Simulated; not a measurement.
# B2NHF2 at 3 levels of theory: results, times and hardware

B2NHF2 (SMILES N=BB(F)F) has 6 atoms, and is taken here as neutral and with spin multiplicity 1. A run at the CCSD(T)/def2-TZVP level (161 basis functions) needed 39 s, on 2 threads of an Arm Neoverse V1. Every run below took under a minute.

Neighbour distances: B–F 1.32 Å, B–N 1.24 Å, B–B 1.64 Å, N–H 0.99 Å. Single points, computed with an electronic-structure code. Each one ran with 2 threads of an Arm Neoverse V1.

| Method | Basis | Energy (hartree) | Wall time | Notes |
| --- | --- | --- | --- | --- |
| r²SCAN-D4 | def2-SVP (75 functions) | −304.48180 | 1.1 s | no search from other starts |
| HF | STO-3G (26 functions) | −299.25352 | 0.10 s |  |

No cost ratio is given, since the runs differ in settings.

Another geometry was used too. Neighbour distances: B–F 1.32 Å, B–N 1.24 Å, B–B 1.68 Å, N–H 1.00 Å. Single point, run with an electronic-structure code. Settings: def2-TZVP (161 functions). CCSD(T) (5 frozen orbitals) took 39 s on 2 threads of an Arm Neoverse V1. Result: energy −304.45876 hartree, correlation energy −0.91750 hartree.

The CCSD(T)/def2-TZVP run was launched with `dft run input.yaml --threads 2 --pin off --max-ram 4350MiB --events-out events.jsonl --progress --plain --runs-dir runs`.

Times are wall-clock times, each measured once on a host shared with other jobs, which makes it rough. The times of the program are those of a development build of December 2026. Unless noted, its times include a search for a lower state from other starts. Results belong to these settings; their convergence is not shown here.
